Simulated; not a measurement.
Timings for Ta3MoP4: PBE and r²SCAN

The system is a crystal of composition Ta3MoP4. A run at the r²SCAN level (8 atoms, 6×6×10 k mesh) finished in 27 s, on 1 thread of an Intel Xeon Platinum 8488C (Sapphire Rapids). Every run below took under five minutes.

Cell: 8 atoms, space group P-6m2, edges of 6.612, 6.612 and 3.291 Å, angles of 90°, 90° and 120°, 15.57 Å³ per atom. Single points with forces and stress, run with an electronic-structure code. Settings: a 6×6×10 k mesh; no spin polarisation. Each one ran with 1 thread of an Intel Xeon Platinum 8488C (Sapphire Rapids).

Method  Basis        Gap (eV)  Pressure (GPa)  Largest force (eV/Å)  Wall time  Notes
PBE     PAW, 420 eV  none      0.0             0.003                 2.4 min    also bands on a path, DOS, Bader charges and populations
r²SCAN  PAW, 500 eV  none      −2.0            0.038                 27 s

No ratio is drawn from the two times, since the runs differ in settings.

The r²SCAN run was launched with:
    dft run input.yaml --threads 1 --pin off --max-ram 2560MiB --backend cpu --events-out ev --progress --plain --runs-dir out

Each time is the wall time of a single run on a shared host, where other jobs can slow it. The times of the program are those of a development build of December 2026. Results belong to these settings; their convergence is not shown here.
